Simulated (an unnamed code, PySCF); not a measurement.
# C2H5NSi: results and run times by method

C2H5NSi (SMILES N#CC[SiH3]) has 9 atoms, and is taken here as neutral and with spin multiplicity 1. A run at the CCSD(T)/def2-TZVPP level (205 basis functions) took 44 s in the unnamed code, on 2 threads of an AMD EPYC 7B13 (Zen 3).

Neighbour distances include: Si–C 1.90 Å, C–N 1.15 Å, C–C 1.44 Å, Si–H 1.48 Å. Single points, run with the unnamed code. Hardware for each run: 2 threads of an AMD EPYC 7B13 (Zen 3).

| Method | Basis | Energy (hartree) | Correlation energy (hartree) | HOMO–LUMO gap (eV) | Dipole (D) | Wall time | Notes |
| --- | --- | --- | --- | --- | --- | --- | --- |
| BLYP-D4 | def2-TZVPP (205 functions) | −423.46728 | – | 6.79 | – | 1.8 s |  |
| revPBE-D4 | def2-TZVPP (205 functions) | −423.42575 | – | 6.87 | – | 1.8 s |  |
| B97M-V | def2-TZVPP (205 functions) | −423.42325 | – | 7.27 | – | 7.0 s |  |
| r²SCAN-D4 | def2-TZVPP (205 functions) | −423.39833 | – | 7.55 | 4.05 | 3.8 s | also forces |
| HF | def2-SVPD (124 functions) | −421.83507 | – | – | 4.23 | 1.4 s | also forces |
| HSE06-D4 | def2-TZVPP (205 functions) | −423.20841 | – | 8.17 | – | 2.5 s |  |
| PBE0-D4 | def2-TZVPP (205 functions) | −423.22298 | – | 8.94 | – | 2.4 s |  |
| r²SCAN0-D4 | def2-TZVPP (205 functions) | −423.37702 | – | 9.42 | – | 3.6 s |  |
| PBE-QIDH | def2-TZVPP (205 functions) | −423.11384 | – | – | – | 4.5 s | 8 frozen orbitals |
| MP2 | def2-QZVPP (391 functions) | −422.77648 | −0.67746 | – | – | 16 s | 8 frozen orbitals |
| RPA@PBE | def2-TZVPP (205 functions) | −423.10375 | −1.06432 | – | – | 3.6 s | 8 frozen orbitals |
| CCSD(T) | def2-TZVPP (205 functions) | −422.78264 | −0.69821 | – | – | 44 s | 8 frozen orbitals |

At the same numerical settings on the same kind of machine, PBE-QIDH/def2-TZVPP took about 2.5 times as long as BLYP-D4/def2-TZVPP, RPA@PBE/def2-TZVPP about 2.0 times and CCSD(T)/def2-TZVPP about 24 times. No ratio to BLYP-D4/def2-TZVPP is drawn for r²SCAN-D4/def2-TZVPP or MP2/def2-QZVPP, since the runs differ in settings.

Another geometry was used too. Neighbour distances include: Si–C 1.91 Å, C–N 1.16 Å, C–C 1.45 Å, Si–H 1.49 Å. NMR calculations, computed with PySCF 2.14.0 (with in-house routines). Settings: pcSseg-2 (221 functions); density fitting. Each one ran with 1 thread of an Arm Neoverse V2.

| Method | Mean C shielding (ppm) | Mean H shielding (ppm) | HOMO–LUMO gap (eV) |
| --- | --- | --- | --- |
| PBE | 120.7 | 27.99 | 6.69 |
| B3LYP | 119.4 | 28.31 | 8.23 |

The CCSD(T)/def2-TZVPP run was launched with `dft run in.yaml --threads 2 --pin off --events-out ev --progress --plain --max-ram 4352MiB`.

Times are wall-clock times, each measured once on a shared host, where other jobs can slow it. The unnamed code was a development build of December 2026, and later builds may differ in speed. Unless noted, its times include a search for a lower state from other starts. Results belong to these settings; their convergence is not shown here.
